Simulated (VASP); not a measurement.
What PBEsol and r²SCAN cost for LiBe

The system is a crystal of composition LiBe. A relaxation of cell and atoms at the r²SCAN level (2 atoms, 8×8×8 k mesh) finished in 2.5 min in VASP, with 1 MPI rank on an Intel Xeon Platinum 8488C (Sapphire Rapids). Every run below took under five minutes.

Starting cell: 2 atoms, space group Fm-3m, edges of 3.231 Å, angles of 60°, 11.93 Å³ per atom. Relaxations of cell and atoms, run with VASP 6.6.1. Settings: no spin polarisation.

Method  Basis                    k mesh  Relaxed volume (Å³/atom)  Gap (eV)  Wall time  Hardware
PBEsol  PAW (Be, Li_sv), 750 eV  9×9×9   12.67                     none      20 s       1 MPI rank, Intel Xeon
r²SCAN  PAW (Be, Li_sv), 830 eV  8×8×8   13.18                     none      2.5 min    1 MPI rank, Intel Xeon Platinum 8488C (Sapphire Rapids)

No ratio is drawn from the two times, since the runs differ in hardware and settings. The time of r²SCAN includes a first relaxation with PBE, which took 14 s.

Each step of the r²SCAN run was launched with:
    mpirun -np 1 vasp_std > vasp.out

Each time is the wall time of a single run on a host shared with other jobs, which makes it rough. The results hold for the settings shown, and need not be converged.
